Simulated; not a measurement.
# Timings for Cd2O2: PBE, CCSD(T) and more

Cd2O2 has 4 atoms, and is taken here with a charge of +1 and with spin multiplicity 4, which need not be its ground state. A run at the CCSD(T)/def2-SVP level (90 basis functions) needed 38 s, on 4 threads of an Arm Neoverse V1, building on an earlier run.

Neighbour distances: Cd–Cd 2.85 Å, O–O 1.21 Å. No bond of normal length joins Cd2 and O2, which come within 2.89 Å. Single points, computed with an electronic-structure code. Settings: unrestricted; no search from other starts; core potential; started from an earlier run. Each one ran with 4 threads of an Arm Neoverse V1.

| Method | Basis | Energy (hartree) | Correlation energy (hartree) | Wall time | Notes |
| --- | --- | --- | --- | --- | --- |
| BLYP-D4 | def2-TZVP (142 functions) | −485.62128 | – | 1.9 s |  |
| PBE-D4 | def2-TZVP (142 functions) | −485.55881 | – | 1.8 s |  |
| r²SCAN-D4 | def2-TZVP (142 functions) | −485.73252 | – | 4.2 s |  |
| HF | def2-TZVP (142 functions) | −483.22015 | – | 3.1 s |  |
| BHLYP-D4 | def2-TZVP (142 functions) | −485.44092 | – | 2.5 s |  |
| PBE0-D4 | def2-TZVP (142 functions) | −485.52291 | – | 2.6 s |  |
| ωB97X-V | def2-TZVP (142 functions) | −485.56703 | – | 6.5 s |  |
| MP2 | def2-TZVP (142 functions) | −484.61255 | −1.39238 | 2.1 s | 2 frozen orbitals |
| RPA@PBE | def2-TZVP (142 functions) | −485.07276 | −1.91560 | 4.0 s | 2 frozen orbitals |
| CCSD(T) | def2-SVP (90 functions) | −484.00095 | −1.04752 | 38 s | 2 frozen orbitals |

No ratio to PBE-D4/def2-TZVP is drawn for the higher levels, because of different settings or a start from an earlier run.

The CCSD(T)/def2-SVP run was launched with `dft run in.yaml --threads 4 --pin off --events-out ev --progress --plain --max-ram 3916MiB`.

Each time is the wall time of a single run on a shared host, where other jobs can slow it. The program was a development build of December 2026, and later builds may differ in speed. Results belong to these settings; their convergence is not shown here.
